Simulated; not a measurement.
# Mg7O8 at 3 levels of theory: results, times and hardware

Mg7O8 has 15 atoms, and is taken here with a charge of +1 and with spin multiplicity 2. A run at the PBE0-D4/def2-SVP level (238 basis functions) took 78 s, on 4 threads of an Arm Neoverse V1. Every run below took under five minutes.

Neighbour distances: Mg–Mg 2.74 to 3.26 Å, Mg–O 1.82 to 2.10 Å, O–O 1.57 Å. Single points, run with an electronic-structure code. Settings: def2-SVP (238 functions); unrestricted; no search from other starts. Hardware for each run: 4 threads of an Arm Neoverse V1.

| Method | Energy (hartree) | Wall time | Notes |
| --- | --- | --- | --- |
| PBE-D4 | −2000.26298 | 51 s | started from an earlier run |
| B97M-V | −2001.18436 | 4.3 min | started from an earlier run |
| PBE0-D4 | −2000.32123 | 78 s |  |

No ratio to PBE-D4 is drawn for B97M-V or PBE0-D4, because of different settings or a start from an earlier run.

The PBE0-D4 run was launched with `dft run in.yaml --threads 4 --pin off --events-out ev --progress --plain --max-ram 6963MiB`.

Each time is the wall time of a single run on a shared host, where other jobs can slow it. The times of the program are those of a development build of December 2026. The results hold for the settings shown, and need not be converged.
